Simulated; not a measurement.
# What LDA and CCSD(T) cost for C2H5BrClGa

C2H5BrClGa (SMILES C[CH2][Ga]([Cl])[Br]) has 10 atoms, and is taken here as neutral and with spin multiplicity 1. A run at the CCSD(T)/def2-SVP level (135 basis functions) finished in 24 s, on 4 threads of an Arm Neoverse V1. Every run below took under a minute.

Neighbour distances include: Ga–Br 2.29 Å, Ga–Cl 2.14 Å, Ga–C 1.96 Å, C–C 1.52 Å. Single points, computed with an electronic-structure code. Each one ran with 4 threads of an Arm Neoverse V1.

| Method | Basis | Energy (hartree) | Correlation energy (hartree) | HOMO–LUMO gap (eV) | Dipole (D) | Wall time | Notes |
| --- | --- | --- | --- | --- | --- | --- | --- |
| LDA | def2-TZVPP (270 functions) | −5029.77247 | – | 4.80 | – | 2.1 s |  |
| revPBE-D4 | def2-TZVPP (270 functions) | −5038.15071 | – | 5.01 | – | 3.6 s |  |
| B97M-V | def2-TZVPP (270 functions) | −5037.65255 | – | 5.39 | – | 17 s |  |
| r²SCAN-D4 | def2-TZVPP (270 functions) | −5038.49993 | – | 5.46 | 2.95 | 9.0 s | also forces |
| HSE06-D4 | def2-TZVPP (270 functions) | −5037.80124 | – | 6.18 | – | 7.0 s |  |
| PBE0-D4 | def2-TZVPP (270 functions) | −5037.81027 | – | 6.94 | – | 7.0 s |  |
| r²SCANh-D4 | def2-TZVPP (270 functions) | −5038.48542 | – | 6.18 | – | 12 s |  |
| B2PLYP | def2-TZVPP (270 functions) | −5037.64763 | – | – | – | 11 s | 25 frozen orbitals |
| MP2 | def2-TZVPP (270 functions) | −5035.02111 | −1.03328 | – | – | 7.0 s | 25 frozen orbitals |
| RPA@PBE | def2-TZVPP (270 functions) | −5035.54853 | −1.63602 | – | – | 9.0 s | 25 frozen orbitals |
| CCSD(T) | def2-SVP (135 functions) | −5034.09292 | −0.91256 | – | – | 24 s | 25 frozen orbitals |

With matching settings and hardware, B2PLYP/def2-TZVPP took about 5.3 times as long as LDA/def2-TZVPP, MP2/def2-TZVPP about 3.4 times and RPA@PBE/def2-TZVPP about 4.4 times. No ratio to LDA/def2-TZVPP is drawn for r²SCAN-D4/def2-TZVPP or CCSD(T)/def2-SVP, since the runs differ in settings.

The CCSD(T)/def2-SVP run was launched with `dft run in.yaml --threads 4 --pin off --events-out ev --progress --plain --max-ram 10444MiB`.

Each time is the wall time of a single run on a host shared with other jobs, which makes it rough. The times of the program are those of a development build of December 2026. Unless noted, its times include a search for a lower state from other starts. The results hold for the settings shown, and need not be converged.
